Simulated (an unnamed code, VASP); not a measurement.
# Be2PbO3: PBEsol and r²SCAN

The system is a crystal of composition Be2PbO3. A relaxation of cell and atoms at the r²SCAN+rVV10 level (6 atoms, 8×8×4 k mesh) took 96 s in the unnamed code, on 2 threads of an AMD EPYC 7R13 (Zen 3).

Starting cell: 6 atoms, space group Cm, edges of 4.969, 4.969 and 6.624 Å, angles of 127.1°, 127.1° and 33.5°, 11.70 Å³ per atom. Relaxation of cell and atoms, computed with the unnamed code. Settings: plane waves to 500 eV with PAW; an 8×8×4 k mesh; no spin polarisation. r²SCAN+rVV10 took 96 s on 2 threads of an AMD EPYC 7R13 (Zen 3). Result: relaxed volume 11.61 Å³/atom, gap 2.39 eV.

The cell is the same as at the start above. Single point with forces and stress, computed with VASP 6.6.1. Settings: plane waves to 600 eV with PAW (Be, O, Pb_d); a 6×6×6 k mesh; no spin polarisation; PBEsol. Result: gap 2.06 eV, pressure 0.1 GPa, largest force 0.036 eV/Å.

The r²SCAN+rVV10 run was launched with `dft run input.yaml --threads 2 --pin off --max-ram 29491MiB --backend cpu --events-out ev --progress --plain --runs-dir out`.

Each time is the wall time of a single run on a host shared with other jobs, which makes it rough. The times of the unnamed code are those of a development build of December 2026. Gaps are read on the k mesh, which can miss the band edges. The results hold for the settings shown, and need not be converged.
